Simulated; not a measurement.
Timings for CH5AlCaO: r²SCAN and PBE0

CH5AlCaO (SMILES [CH3][AlH][O][CaH]) has 9 atoms, and is taken here as neutral and with spin multiplicity 3, which need not be its ground state. A run at the PBE0/def2-TZVPD level (201 basis functions) finished in 9.9 s, on 2 threads of an Arm Neoverse V2. Every run below took under a minute.

Neighbour distances include: Ca–O 2.03 Å, Al–O 1.70 Å, Al–C 1.96 Å, Ca–H 2.05 Å. Single point, computed with an electronic-structure code. Settings: def2-TZVPD (201 functions); unrestricted. PBE0 took 9.9 s on 2 threads of an Arm Neoverse V2. Result: energy −1035.94394 hartree.

Another geometry was used too. Neighbour distances include: Ca–O 2.04 Å, Al–O 1.70 Å, Al–C 1.96 Å, Ca–H 2.05 Å. Single point, run with an electronic-structure code. Settings: def2-SVP (95 functions); unrestricted; no search from other starts. r²SCAN-D4 took 4.8 s on 2 threads of an Arm Neoverse V2. Result: energy −1035.94445 hartree.

The PBE0/def2-TZVPD run was launched with:
    dft run input.yaml --threads 2 --pin off --max-ram 4350MiB --events-out events.jsonl --progress --plain --runs-dir runs

Times are wall-clock times, each measured once on a shared host, where other jobs can slow it. The program was a development build of December 2026, and later builds may differ in speed. Unless noted, its times include a search for a lower state from other starts. The results hold for the settings shown, and need not be converged.
